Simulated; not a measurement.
# WIn63P64 at 2 levels of theory: results, times and hardware

The system is a supercell of composition WIn63P64 with a charge of −1 per cell. A run at the HSE06 level (128 atoms, 1×1×1 shifted k mesh) finished in 2.8 min, on one NVIDIA GB200 GPU and 8 threads of an Arm Neoverse V2.

Cell: 128 atoms, edges of 16.626 Å, angles of 60°, 25.39 Å³ per atom. Single point with forces, populations and analysis of states, computed with an electronic-structure code. Settings: plane waves to 420 eV with PAW; a 1×1×1 shifted k mesh; no spin polarisation; symmetry off. HSE06 took 2.8 min on one NVIDIA GB200 GPU and 8 threads of an Arm Neoverse V2. Result: gap 0.74 eV, largest force 0.437 eV/Å.

Starting cell: 128 atoms, edges of 16.626 Å, angles of 60°, 25.39 Å³ per atom. Its atoms' positions may differ from those above. Relaxation of the atoms, run with an electronic-structure code. Further output: populations. Settings: plane waves to 420 eV with PAW; a 1×1×1 shifted k mesh; no spin polarisation; symmetry off. PBEsol took 11 s on one NVIDIA GB200 GPU and 8 threads of an Arm Neoverse V2. Result: gap 0.15 eV.

The HSE06 run was launched with `dft run in.yaml --threads 8 --pin off --max-ram 118750MiB --runs-dir r --events-out ev --progress --plain --backend cuda --devices 0, --max-vram 170GiB`.

Times are wall-clock times, each measured once on a shared host, where other jobs can slow it. Other jobs may have used the GPU too. The times of the program are those of a development build of December 2026. Gaps lie between the cell's highest filled and lowest empty level on the k mesh. The results hold for the settings shown, and need not be converged.
